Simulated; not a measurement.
# The cost of calculations on C2H5NZn

C2H5NZn (SMILES [CH3][Zn][CH]=N) has 9 atoms, and is taken here as neutral and with spin multiplicity 1. A run at the CCSD(T)/def2-TZVPP level (227 basis functions) needed 76 s, on 4 threads of an Arm Neoverse V2.

Neighbour distances: Zn–C 1.94 to 1.97 Å, C–N 1.27 Å, N–H 1.02 Å, C–H 1.09 to 1.10 Å. Single points, computed with an electronic-structure code. Each run used 4 threads of an Arm Neoverse V2.

| Method | Basis | Energy (hartree) | Correlation energy (hartree) | HOMO–LUMO gap (eV) | Dipole (D) | Wall time | Notes |
| --- | --- | --- | --- | --- | --- | --- | --- |
| PBE-D4 | def2-TZVPP (227 functions) | −1912.94392 | – | 3.05 | 2.15 | 1.8 s | also forces |
| r²SCAN-D4 | def2-TZVPP (227 functions) | −1913.28387 | – | 3.46 | 2.24 | 3.5 s | also forces |
| PBE0-D4 | def2-TZVPP (227 functions) | −1912.96861 | – | 5.24 | – | 2.1 s |  |
| ωB97M-V | def2-TZVPP (227 functions) | −1913.21681 | – | 9.19 | 2.42 | 7.5 s | also forces |
| ωB97X-V | def2-TZVPP (227 functions) | −1913.16562 | – | 9.54 | – | 5.5 s |  |
| B2PLYP | def2-TZVPP (227 functions) | −1912.98156 | – | – | – | 3.5 s | 12 frozen orbitals |
| MP2 | def2-QZVPP (421 functions) | −1912.07396 | −1.12926 | – | – | 13 s | 12 frozen orbitals |
| CCSD(T) | def2-TZVPP (227 functions) | −1911.97294 | −1.07589 | – | – | 76 s | 12 frozen orbitals |

At the same numerical settings on the same kind of machine, r²SCAN-D4/def2-TZVPP took about 2.0 times as long as PBE-D4/def2-TZVPP, and ωB97M-V/def2-TZVPP about 4.3 times. No ratio to PBE-D4/def2-TZVPP is drawn for the other higher levels, since the runs differ in settings.

The CCSD(T)/def2-TZVPP run was launched with `dft run in.yaml --threads 4 --pin off --events-out ev --progress --plain --max-ram 10444MiB`.

Each time is the wall time of a single run on a shared host, where other jobs can slow it. The program was a development build of December 2026, and later builds may differ in speed. Unless noted, its times include a search for a lower state from other starts. Results belong to these settings; their convergence is not shown here.
